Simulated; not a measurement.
# How long does r²SCAN take for CuTlS2?

The system is a crystal of composition CuTlS2. A run at the r²SCAN level (8 atoms, 6×4×6 k mesh) finished in 72 s, on 2 threads of an Arm Neoverse V1. Every run below took under five minutes.

Cell: 8 atoms, space group Pmn2_1, edges of 3.958, 8.136 and 5.551 Å, angles of 90°, 22.34 Å³ per atom. Single points with forces, stress and bands on a path, run with an electronic-structure code. Settings: a 6×4×6 k mesh; no spin polarisation. Each run used 2 threads of an Arm Neoverse V1.

| Method | Basis | Gap (eV) | Pressure (GPa) | Largest force (eV/Å) | Wall time |
| --- | --- | --- | --- | --- | --- |
| PBE | PAW, 420 eV | none | 2.0 | 0.123 | 35 s |
| r²SCAN | PAW, 500 eV | none | 0.0 | 0.006 | 72 s |

No ratio is drawn from the two times, since the runs differ in settings.

Starting cell: 8 atoms, space group Pmn2_1, edges of 3.921, 8.065 and 5.512 Å, angles of 90°, 21.79 Å³ per atom. Relaxation of cell and atoms, computed with an electronic-structure code. Further output: fields on a grid. Settings: plane waves to 500 eV with PAW; a 6×4×4 k mesh; no spin polarisation. r²SCAN+rVV10 took 2.0 min on 4 threads of an Arm Neoverse V2. Result: relaxed volume 21.98 Å³/atom, no gap.

The r²SCAN run was launched with `dft run input.yaml --threads 2 --pin off --max-ram 3686MiB --backend cpu --events-out ev --progress --plain --runs-dir out`.

Times are wall-clock times, each measured once on a shared host, where other jobs can slow it. The times of the program are those of a development build of December 2026. Results belong to these settings; their convergence is not shown here.
